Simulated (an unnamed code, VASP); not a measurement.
# How long does r²SCAN take for CP2?

The system is a crystal of composition CP2. A run at the r²SCAN level (6 atoms, 4×3×7 k mesh) took 86 s in VASP, with 1 MPI rank on an Intel Xeon.

Starting cell: 6 atoms, space group Pnnm, edges of 5.123, 5.860 and 2.852 Å, angles of 90°, 14.27 Å³ per atom. Relaxation of cell and atoms, computed with the unnamed code. Settings: plane waves to 420 eV with PAW; a 4×4×6 k mesh; no spin polarisation; PBE. Result: relaxed volume 15.01 Å³/atom, no gap.

Another cell: 6 atoms, space group Pnnm, edges of 4.791, 5.535 and 2.737 Å, angles of 90°, 12.10 Å³ per atom. Single point with forces, stress and fields on a grid, run with VASP 6.6.1. Settings: plane waves to 660 eV with PAW (C, P); a 4×3×7 k mesh; no spin polarisation. r²SCAN took 86 s with 1 MPI rank on an Intel Xeon. Result: no gap, pressure −0.4 GPa, largest force 1.422 eV/Å.

The forces show that the atoms are well away from equilibrium. The time of r²SCAN includes a first step with PBE, which took 22 s.

Each step of the r²SCAN run was launched with `mpirun -np 1 vasp_std > vasp.out`.

Times are wall-clock times, each measured once on a shared host, where other jobs can slow it. The unnamed code was a development build of December 2026. Results belong to these settings; their convergence is not shown here.
